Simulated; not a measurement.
# Al2NH4 at 6 levels of theory: results, times and hardware

Al2NH4 has 7 atoms, and is taken here as neutral and with spin multiplicity 2. A run at the CCSD(T)/def2-TZVPP level (171 basis functions) took 62 s, on 2 threads of an Intel Xeon Platinum 8259CL (Cascade Lake).

Neighbour distances: Al–N 1.78 Å, Al–H 1.58 Å. Single points, computed with an electronic-structure code. Settings: def2-TZVPP (171 functions); unrestricted. Each one ran with 2 threads of an Intel Xeon Platinum 8259CL (Cascade Lake).
- PBE-D4: 4.5 s; energy −541.66744 hartree
- r²SCAN-D4: 9.0 s; energy −541.93214 hartree
- B3LYP-D4: 4.6 s; energy −542.07971 hartree
- PBE0-D4: 8.5 s; energy −541.71813 hartree
- ωB97M-V: 27 s; energy −541.95317 hartree
- CCSD(T) (11 frozen orbitals): 62 s; energy −541.03227 hartree, correlation energy −0.38004 hartree

No ratio to PBE-D4 is drawn for the higher levels, because of different settings or searches for a lower state.

The CCSD(T) run was launched with `dft run in.yaml --threads 2 --pin off --events-out ev --progress --plain --max-ram 4352MiB`.

Times are wall-clock times, each measured once on a host shared with other jobs, which makes it rough. The program was a development build of December 2026, and later builds may differ in speed. Unless noted, its times include a search for a lower state from other starts. Results belong to these settings; their convergence is not shown here.
